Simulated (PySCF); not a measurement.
How long does PBE0 take for C4H4N2?

C4H4N2 has 10 atoms, and is taken here with a charge of −1 and with spin multiplicity 2. A run at the PBE0-D3(BJ)/ma-def2-TZVP level (234 basis functions) needed 21 s in PySCF, on 1 thread of an Arm Neoverse V2. Every run below took under a minute.

Neighbour distances: C–N 1.16 Å, C–C 1.46 to 1.54 Å, C–H 1.10 Å. Single points, run with PySCF 2.14.0 (with in-house routines). Settings: ma-def2-TZVP (234 functions); unrestricted; density fitting. Each one ran with 1 thread of an Arm Neoverse V2.

Method       Energy (hartree)  Wall time
BP86-D3(BJ)  −264.40517        31 s
PBE0-D3(BJ)  −264.07781        21 s

On like hardware and at like settings, PBE0-D3(BJ) took about 0.68 times as long as BP86-D3(BJ). A ratio under one can come from fewer iterations or a quieter host. The highest filled level lies above zero in at least one run, where the extra charge is then held only by the finite basis.

Each time is the wall time of a single run on a shared host, where other jobs can slow it. Results belong to these settings; their convergence is not shown here.
